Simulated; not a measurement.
C3H9Li3 at 3 levels of theory: results, times and hardware

C3H9Li3 has 15 atoms, and is taken here as neutral and with spin multiplicity 3, which need not be its ground state. A run at the PBE0-D4/def2-TZVP level (189 basis functions) needed 11 s, on 4 threads of an Arm Neoverse V1.

Neighbour distances: Li–C 2.05 to 2.08 Å, Li–Li 2.63 Å, C–H 1.12 Å. Single points, run with an electronic-structure code. Settings: def2-TZVP (189 functions); unrestricted; no search from other starts. Each one ran with 4 threads of an Arm Neoverse V1.

Method     Energy (hartree)  Wall time  Notes
PBE-D4     −141.95672        5.5 s      started from an earlier run
r²SCAN-D4  −142.09729        9.0 s      started from an earlier run
PBE0-D4    −141.97289        11 s

No ratio to PBE-D4 is drawn for r²SCAN-D4 or PBE0-D4, because of different settings or a start from an earlier run.

The PBE0-D4 run was launched with:
    dft run in.yaml --threads 4 --pin off --events-out ev --progress --plain --max-ram 3916MiB

Times are wall-clock times, each measured once on a host shared with other jobs, which makes it rough. The times of the program are those of a development build of December 2026. The results hold for the settings shown, and need not be converged.
